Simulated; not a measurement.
# What BLYP and CCSD(T) cost for C5H6ClF3O4Ti

C5H6ClF3O4Ti (SMILES CC1=CC(C(F)(F)F)=[O+][Ti-]([OH])([OH])([Cl])[O]1) has 20 atoms, and is taken here as neutral and with spin multiplicity 1. A run at the CCSD(T)/def2-TZVPP level (562 basis functions) needed 1.8 min, on one NVIDIA H100 GPU and 11 threads of an AMD EPYC 7R13 (Zen 3). Every run below took under five minutes.

Neighbour distances include: Ti–Cl 2.22 Å, Ti–O 1.78 to 2.06 Å, C–F 1.33 Å, C–O 1.26 to 1.27 Å. Single points, computed with an electronic-structure code. Hardware for each run: one NVIDIA H100 GPU and 11 threads of an AMD EPYC 7R13 (Zen 3).

| Method | Basis | Energy (hartree) | Correlation energy (hartree) | HOMO–LUMO gap (eV) | Dipole (D) | Wall time | Notes |
| --- | --- | --- | --- | --- | --- | --- | --- |
| BLYP-D4 | def2-TZVPP (562 functions) | −2104.81211 | – | 3.31 | – | 2.1 s |  |
| revPBE-D4 | def2-TZVPP (562 functions) | −2104.49536 | – | 3.35 | – | 2.2 s |  |
| B97M-V | def2-TZVPP (562 functions) | −2104.35368 | – | 3.77 | – | 3.5 s |  |
| r²SCAN-D4 | def2-TZVPP (562 functions) | −2104.45763 | – | 3.67 | 4.98 | 3.3 s | also forces |
| HSE06-D4 | def2-TZVPP (562 functions) | −2103.64075 | – | 4.53 | – | 3.1 s |  |
| PBE0-D4 | def2-TZVPP (562 functions) | −2103.69305 | – | 5.31 | – | 2.7 s |  |
| r²SCAN0-D4 | def2-TZVPP (562 functions) | −2104.29161 | – | 5.54 | – | 2.8 s |  |
| B2PLYP | def2-TZVPP (562 functions) | −2104.05703 | – | – | – | 4.4 s | 22 frozen orbitals |
| MP2 | def2-QZVPP (1027 functions) | −2102.51982 | −3.35310 | – | – | 6.5 s | 22 frozen orbitals |
| RPA@PBE | def2-TZVPP (562 functions) | −2103.61955 | −4.75471 | – | – | 6.0 s | 22 frozen orbitals |
| CCSD(T) | def2-TZVPP (562 functions) | −2102.37122 | −3.26654 | – | – | 1.8 min | 22 frozen orbitals |

No ratio to BLYP-D4/def2-TZVPP is drawn for the higher levels, because of different settings or a GPU on a shared host.

The CCSD(T)/def2-TZVPP run was launched with `dft run in.yaml --threads 11 --pin off --events-out ev --progress --plain --max-ram 110592MiB --backend cuda --devices 0, --max-vram 75GiB`.

Times are wall-clock times, each measured once on a shared host, where other jobs can slow it. The times of the program are those of a development build of December 2026. Unless noted, its times include a search for a lower state from other starts. The results hold for the settings shown, and need not be converged.
